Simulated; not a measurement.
# What LDA and CCSD(T) cost for CH9BGeSi

CH9BGeSi (SMILES B[SiH](C)[GeH3]) has 13 atoms, and is taken here as neutral and with spin multiplicity 1. A run at the CCSD(T)/def2-TZVPP level (278 basis functions) finished in 4.9 min, on 4 threads of an Arm Neoverse V1. Every run below took under ten minutes.

Neighbour distances include: Ge–Si 2.41 Å, Si–C 1.88 Å, B–Si 1.98 Å, Ge–H 1.54 Å. Single points, run with an electronic-structure code. Each one ran with 4 threads of an Arm Neoverse V1.

| Method | Basis | Energy (hartree) | Correlation energy (hartree) | HOMO–LUMO gap (eV) | Dipole (D) | Wall time | Notes |
| --- | --- | --- | --- | --- | --- | --- | --- |
| LDA | def2-TZVPP (278 functions) | −2429.81053 | – | 3.11 | – | 1.7 s |  |
| revPBE-D4 | def2-TZVPP (278 functions) | −2434.65078 | – | 3.33 | – | 2.6 s |  |
| B97M-V | def2-TZVPP (278 functions) | −2434.42140 | – | 3.73 | – | 14 s |  |
| r²SCAN-D4 | def2-TZVPP (278 functions) | −2434.78556 | – | 3.77 | 1.09 | 7.0 s | also forces |
| HSE06-D4 | def2-TZVPP (278 functions) | −2434.38495 | – | 4.46 | – | 4.8 s |  |
| PBE0-D4 | def2-TZVPP (278 functions) | −2434.39711 | – | 5.22 | – | 4.2 s |  |
| r²SCAN0-D4 | def2-TZVPP (278 functions) | −2434.76126 | – | 5.53 | – | 7.0 s |  |
| PBE-QIDH | def2-TZVPP (278 functions) | −2433.96618 | – | – | – | 8.5 s | 16 frozen orbitals |
| MP2 | def2-QZVPP (543 functions) | −2433.11361 | −0.96310 | – | – | 38 s | 16 frozen orbitals |
| RPA@PBE | def2-TZVPP (278 functions) | −2433.23335 | −1.20162 | – | – | 7.0 s | 16 frozen orbitals |
| CCSD(T) | def2-TZVPP (278 functions) | −2432.85574 | −0.75936 | – | – | 4.9 min | 16 frozen orbitals |

On like hardware and at like settings, PBE-QIDH/def2-TZVPP took about 5.0 times as long as LDA/def2-TZVPP, RPA@PBE/def2-TZVPP about 4.1 times and CCSD(T)/def2-TZVPP about 170 times. No ratio to LDA/def2-TZVPP is drawn for r²SCAN-D4/def2-TZVPP or MP2/def2-QZVPP, since the runs differ in settings.

The CCSD(T)/def2-TZVPP run was launched with `dft run in.yaml --threads 4 --pin off --events-out ev --progress --plain --max-ram 10444MiB`.

Each time is the wall time of a single run on a shared host, where other jobs can slow it. The times of the program are those of a development build of December 2026. Unless noted, its times include a search for a lower state from other starts. The results hold for the settings shown, and need not be converged.
